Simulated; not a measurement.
The cost of calculations on C5H8F2O

C5H8F2O (SMILES CC(F)CC(F)C=O) has 16 atoms, and is taken here as neutral and with spin multiplicity 1. A run at the r²SCAN-D4/def2-SVP level (152 basis functions) took 2.0 s, on 4 threads of an Arm Neoverse V1. Every run below took under ten seconds.

Neighbour distances: C–F 1.38 to 1.39 Å, C–O 1.20 Å, C–C 1.51 to 1.53 Å, C–H 1.09 to 1.11 Å. Single points, computed with an electronic-structure code. Each one ran with 4 threads of an Arm Neoverse V1.

Method     Basis                     Energy (hartree)  Wall time  Notes
r²SCAN-D4  def2-SVP (152 functions)  −469.64610        2.0 s      no search from other starts
HF         STO-3G (48 functions)     −461.58010        0.20 s

No ratio is drawn from the two times, since the runs differ in settings.

The r²SCAN-D4/def2-SVP run was launched with:
    dft run input.yaml --threads 4 --pin off --max-ram 7830MiB --events-out events.jsonl --progress --plain --runs-dir runs

Times are wall-clock times, each measured once on a shared host, where other jobs can slow it. The program was a development build of December 2026, and later builds may differ in speed. Unless noted, its times include a search for a lower state from other starts. Results belong to these settings; their convergence is not shown here.
